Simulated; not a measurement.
# The cost of calculations on AlH4SF

AlH4SF has 7 atoms, and is taken here as neutral and with spin multiplicity 1. A geometry optimisation at the B3LYP/def2-SVP level (70 basis functions) took 33 s, on 1 thread of an Arm Neoverse V1. Every run below took under a minute.

Neighbour distances at the start: Al–S 2.25 Å, S–H 1.36 Å, Al–H 1.57 to 1.58 Å, F–H 0.93 Å. No bond of normal length joins AlH3S and HF, which come within 2.60 Å. Geometry optimisation, computed with an electronic-structure code. Settings: def2-SVP (70 functions). B3LYP took 33 s on 1 thread of an Arm Neoverse V1. Result: energy −742.67329 hartree, dipole 1.18 D.

Neighbour distances at the start: Al–S 2.25 Å, S–H 1.36 Å, Al–H 1.59 Å, F–H 0.94 Å. No bond of normal length joins AlH3S and HF, which come within 2.60 Å. Geometry optimisation, run with an electronic-structure code. Settings: def2-SVP (70 functions). PBE-D4 took 27 s on 1 thread of an Intel Xeon 6975P-C (Granite Rapids). Result: energy −742.23789 hartree, dipole 3.46 D.

The B3LYP run was launched with `dft run input.yaml --threads 1 --pin off --max-ram 2048MiB --backend cpu --events-out ev --progress --plain --runs-dir out`.

Times are wall-clock times, each measured once on a host shared with other jobs, which makes it rough. The times of the program are those of a development build of December 2026. Unless noted, its times include a search for a lower state from other starts. Results belong to these settings; their convergence is not shown here.
